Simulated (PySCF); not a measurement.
# C3H7AlO: results and run times by method

C3H7AlO (SMILES C=C(C)[O][AlH2]) has 12 atoms, and is taken here as neutral and with spin multiplicity 1. An NMR calculation at the B3LYP/pcSseg-2 level (285 basis functions) took 38 s in PySCF, on 1 thread of an Arm Neoverse V1.

Neighbour distances include: Al–O 1.71 Å, C–O 1.35 Å, C–C 1.34 to 1.50 Å, Al–H 1.58 Å. NMR calculations, run with PySCF 2.14.0 (with in-house routines). Settings: pcSseg-2 (285 functions); density fitting. Each run used 1 thread of an Arm Neoverse V1.

| Method | Mean C shielding (ppm) | Mean H shielding (ppm) | HOMO–LUMO gap (eV) | Wall time |
| --- | --- | --- | --- | --- |
| B97-D | 84.4 | 28.05 | 3.44 | 48 s |
| PBE | 82.1 | 27.75 | 3.39 | 50 s |
| B3LYP | 81.0 | 28.04 | 4.78 | 38 s |
| PBE0 | 86.2 | 27.87 | 5.19 | 37 s |
| WP04 | 73.9 | 28.59 | 4.78 | 39 s |

On like hardware and at like settings, PBE0 took about 0.74 times as long as PBE. A ratio under one can come from fewer iterations or a quieter host.

Times are wall-clock times, each measured once on a shared host, where other jobs can slow it. Results belong to these settings; their convergence is not shown here.
